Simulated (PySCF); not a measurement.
What PBE and PBE0 cost for C4H9NSi

C4H9NSi (SMILES C=N[SiH2]C1CC1) has 15 atoms, and is taken here as neutral and with spin multiplicity 1. An NMR calculation at the PBE0/pcSseg-1 level (154 basis functions) needed 24 s in PySCF, on 1 thread of an Intel Xeon Platinum 8488C (Sapphire Rapids).

Neighbour distances include: Si–N 1.72 Å, Si–C 1.88 Å, C–N 1.25 Å, C–C 1.49 to 1.50 Å. NMR calculations, run with PySCF 2.14.0 (with in-house routines). Settings: pcSseg-1 (154 functions); density fitting. Each run used 1 thread of an Intel Xeon Platinum 8488C (Sapphire Rapids).

Method  Mean C shielding (ppm)  Mean H shielding (ppm)  HOMO–LUMO gap (eV)  Wall time  Notes
PBE     138.7                   28.32                   3.67                18 s
PBE0    143.6                   28.50                   6.19                24 s       also field gradients and fields on a grid

No ratio is drawn from the two times, since the runs differ in settings.

Times are wall-clock times, each measured once on a shared host, where other jobs can slow it. The results hold for the settings shown, and need not be converged.
